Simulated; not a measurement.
# What PBE and r²SCAN cost for Sr3Mg

The system is a crystal of composition Sr3Mg. A relaxation of cell and atoms at the r²SCAN level (4 atoms, 12×12×12 k mesh) needed 23 min, on 1 thread of a virtual AMD Turin (Zen 5).

Starting cell: 4 atoms, space group Imm2, edges of 7.581 Å, angles of 146.9°, 63.3° and 127.7°, 46.53 Å³ per atom. Relaxations of cell and atoms, run with an electronic-structure code. Settings: a 12×12×12 k mesh; no spin polarisation.

| Method | Basis | Relaxed volume (Å³/atom) | Gap (eV) | Wall time | Hardware |
| --- | --- | --- | --- | --- | --- |
| PBE | PAW, 420 eV | 46.16 | none | 2.8 min | 4 threads, Arm Neoverse V2 |
| r²SCAN | PAW, 500 eV | 47.11 | none | 23 min | 1 thread, virtual AMD Turin (Zen 5) |

No ratio is drawn from the two times, since the runs differ in hardware and settings.

The r²SCAN run was launched with `dft run input.yaml --threads 1 --pin off --max-ram 3072MiB --backend cpu --events-out ev --progress --plain --runs-dir out`.

Each time is the wall time of a single run on a shared host, where other jobs can slow it. The times of the program are those of a development build of December 2026. Results belong to these settings; their convergence is not shown here.
